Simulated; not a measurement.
# How long does CCSD(T) take for VSCl2F?

VSCl2F (SMILES [F][V](=[S])([Cl])[Cl]) has 5 atoms, and is taken here as neutral and with spin multiplicity 1. A run at the CCSD(T)/def2-TZVPP level (221 basis functions) needed 2.4 min, on 4 threads of an Arm Neoverse V2. Every run below took under five minutes.

Neighbour distances: V–Cl 2.12 Å, V–S 1.98 Å, V–F 1.71 Å. Single points, computed with an electronic-structure code. Each run used 4 threads of an Arm Neoverse V2.

| Method | Basis | Energy (hartree) | Correlation energy (hartree) | HOMO–LUMO gap (eV) | Dipole (D) | Wall time | Notes |
| --- | --- | --- | --- | --- | --- | --- | --- |
| LDA | def2-TZVPP (221 functions) | −2355.68036 | – | 2.42 | – | 1.1 s |  |
| BLYP-D4 | def2-TZVPP (221 functions) | −2362.81048 | – | 2.43 | – | 1.9 s |  |
| B97M-V | def2-TZVPP (221 functions) | −2362.13053 | – | 2.75 | – | 7.0 s |  |
| r²SCAN-D4 | def2-TZVPP (221 functions) | −2362.60285 | – | 2.71 | 0.42 | 6.0 s | also forces |
| CAM-B3LYP-D4 | def2-TZVPP (221 functions) | −2362.76123 | – | 6.77 | – | 4.0 s |  |
| HSE06-D4 | def2-TZVPP (221 functions) | −2361.93820 | – | 3.69 | – | 3.7 s |  |
| PBE0-D4 | def2-TZVPP (221 functions) | −2361.97212 | – | 4.46 | – | 3.7 s |  |
| PBE-QIDH | def2-TZVPP (221 functions) | −2361.60944 | – | – | – | 7.5 s | 21 frozen orbitals |
| MP2 | def2-QZVPP (360 functions) | −2360.63324 | −1.59983 | – | – | 45 s | 21 frozen orbitals |
| RPA@PBE | def2-TZVPP (221 functions) | −2360.99250 | −2.14028 | – | – | 4.3 s | 21 frozen orbitals |
| CCSD(T) | def2-TZVPP (221 functions) | −2360.48141 | −1.50710 | – | – | 2.4 min | 21 frozen orbitals |

With matching settings and hardware, PBE-QIDH/def2-TZVPP took about 6.5 times as long as LDA/def2-TZVPP, RPA@PBE/def2-TZVPP about 3.7 times and CCSD(T)/def2-TZVPP about 120 times. No ratio to LDA/def2-TZVPP is drawn for r²SCAN-D4/def2-TZVPP or MP2/def2-QZVPP, since the runs differ in settings.

The CCSD(T)/def2-TZVPP run was launched with `dft run in.yaml --threads 4 --pin off --events-out ev --progress --plain --max-ram 10444MiB`.

Times are wall-clock times, each measured once on a shared host, where other jobs can slow it. The times of the program are those of a development build of December 2026. Unless noted, its times include a search for a lower state from other starts. Results belong to these settings; their convergence is not shown here.
